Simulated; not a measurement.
Timings for C6H4BrNO: HF and r²SCAN

C6H4BrNO (SMILES O=Cc1ncccc1Br) has 13 atoms, and is taken here as neutral and with spin multiplicity 1. A run at the r²SCAN-D4/def2-SVP level (164 basis functions) finished in 9.0 s, on 2 threads of an Intel Xeon at 2.5 GHz (Skylake/Cascade Lake). Every run below took under ten seconds.

Neighbour distances include: C–Br 1.89 Å, C–O 1.20 Å, C–N 1.31 to 1.33 Å, C–C 1.38 to 1.48 Å. Single points, computed with an electronic-structure code. Each one ran with 2 threads of an Intel Xeon at 2.5 GHz (Skylake/Cascade Lake).

Method     Basis                     Energy (hartree)  HOMO–LUMO gap (eV)  Wall time  Notes
r²SCAN-D4  def2-SVP (164 functions)  −2934.37378       2.87                9.0 s      no search from other starts
HF         STO-3G (62 functions)     −2898.95236       –                   2.2 s

No ratio is drawn from the two times, since the runs differ in settings.

The r²SCAN-D4/def2-SVP run was launched with:
    dft run input.yaml --threads 2 --pin off --max-ram 5220MiB --events-out events.jsonl --progress --plain --runs-dir runs

Times are wall-clock times, each measured once on a shared host, where other jobs can slow it. The times of the program are those of a development build of December 2026. Unless noted, its times include a search for a lower state from other starts. Results belong to these settings; their convergence is not shown here.
